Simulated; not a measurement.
# What HF and r²SCAN cost for CH4NS

CH4NS (SMILES [CH2]NS) has 7 atoms, and is taken here as neutral and with spin multiplicity 2. A run at the r²SCAN-D4/def2-SVP level (66 basis functions) needed 3.6 s, on 1 thread of an Intel Xeon at 2.5 GHz (Skylake/Cascade Lake). Every run below took under ten seconds.

Neighbour distances include: N–S 1.89 Å, C–N 1.31 Å, S–H 1.33 Å, N–H 1.02 Å. Single points, computed with an electronic-structure code. Settings: unrestricted. Each run used 1 thread of an Intel Xeon at 2.5 GHz (Skylake/Cascade Lake).
- r²SCAN-D4 (def2-SVP, 66 functions; no search from other starts): 3.6 s; energy −493.08588 hartree
- HF (STO-3G, 23 functions): 0.43 s; energy −486.53442 hartree

No ratio is drawn from the two times, since the runs differ in settings.

The r²SCAN-D4/def2-SVP run was launched with `dft run input.yaml --threads 1 --pin off --max-ram 2610MiB --events-out events.jsonl --progress --plain --runs-dir runs`.

Times are wall-clock times, each measured once on a host shared with other jobs, which makes it rough. The times of the program are those of a development build of December 2026. Unless noted, its times include a search for a lower state from other starts. The results hold for the settings shown, and need not be converged.
